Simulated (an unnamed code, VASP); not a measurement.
PtTl2Cl6 at 4 levels of theory: results, times and hardware

The system is a crystal of composition PtTl2Cl6. A run at the r²SCAN+U level (9 atoms, 4×4×4 k mesh) took 15 min in VASP, with 1 MPI rank on an AMD EPYC 9R14 (Zen 4).

Cell: 9 atoms, space group Fm-3m, edges of 6.898 Å, angles of 60°, 25.79 Å³ per atom. Single points with forces, stress and populations, run with VASP 6.6.1. Settings: a 4×4×4 k mesh; spin-polarised.

Method    Basis                       Gap (eV)  Pressure (GPa)  Largest force (eV/Å)  Net moment (μB)  Wall time  Hardware                                                 Notes
LDA+U     PAW (Cl, Pt, Tl_d), 500 eV  1.78      −2.9            0.209                 0.00             2.9 min    1 MPI rank, Intel Xeon Platinum 8488C (Sapphire Rapids)  U = 7 eV on Pt
PBEsol+U  PAW (Cl, Pt, Tl_d), 500 eV  –         4.0             1.832                 3.60             4.2 min    1 MPI rank, Intel Xeon Platinum 8375C (Ice Lake)         U = 3 eV on Pt; total moment held
r²SCAN+U  PAW (Cl, Pt, Tl_d), 550 eV  2.10      1.9             0.515                 0.00             15 min     1 MPI rank, AMD EPYC 9R14 (Zen 4)                        U = 2 eV on Pt

No ratio to LDA+U is drawn for r²SCAN+U, since the runs differ in hardware and settings. The time of r²SCAN+U includes a first step with PBE, which took 3.4 min.

Starting cell: 9 atoms, space group Fm-3m, edges of 6.858 Å, angles of 60°, 25.34 Å³ per atom. Relaxation of cell and atoms, run with the unnamed code. Settings: plane waves to 500 eV with PAW; a 4×4×4 k mesh; no spin polarisation; r²SCAN+rVV10. Result: relaxed volume 25.29 Å³/atom, gap 1.68 eV.

Each step of the r²SCAN+U run was launched with:
    mpirun -np 1 vasp_std > vasp.out

Times are wall-clock times, each measured once on a shared host, where other jobs can slow it. Gaps are read on the k mesh, which can miss the band edges. The results hold for the settings shown, and need not be converged.
